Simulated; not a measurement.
# Pd2S2 at 9 levels of theory: results, times and hardware

Pd2S2 has 4 atoms, and is taken here with a charge of −1 and with spin multiplicity 2. A run at the RPA@PBE/def2-TZVPD level (172 basis functions) finished in 2.4 s, on 4 threads of an AMD EPYC 9R45 (Zen 5), building on an earlier run. Every run below took under a minute.

Neighbour distances: Pd–Pd 2.78 Å, Pd–S 2.25 Å. Single points, computed with an electronic-structure code. Settings: def2-TZVPD (172 functions); unrestricted; no search from other starts; core potential; started from an earlier run. Each run used 4 threads of an AMD EPYC 9R45 (Zen 5).

| Method | Energy (hartree) | Correlation energy (hartree) | Wall time | Notes |
| --- | --- | --- | --- | --- |
| LDA | −1049.28104 | – | 0.70 s |  |
| PBE-D4 | −1052.13488 | – | 1.2 s |  |
| r²SCAN-D4 | −1052.45043 | – | 3.0 s |  |
| HF | −1049.23802 | – | 3.9 s |  |
| B3LYP-D4 | −1052.52246 | – | 2.1 s |  |
| BHLYP-D4 | −1052.12074 | – | 12 s |  |
| PBE0-D4 | −1052.09254 | – | 4.4 s |  |
| MP2 | −1050.58997 | −1.35193 | 2.2 s | 10 frozen orbitals |
| RPA@PBE | −1051.09954 | −1.99593 | 2.4 s | 10 frozen orbitals |

No ratio to PBE-D4 is drawn for the higher levels, because of a start from an earlier run. ⟨S²⟩ of the unrestricted determinant reaches 1.72, against 0.75 for a pure spin state.

The RPA@PBE run was launched with `dft run in.yaml --threads 4 --pin off --events-out ev --progress --plain --max-ram 3916MiB`.

Each time is the wall time of a single run on a shared host, where other jobs can slow it. The program was a development build of December 2026, and later builds may differ in speed. The results hold for the settings shown, and need not be converged.
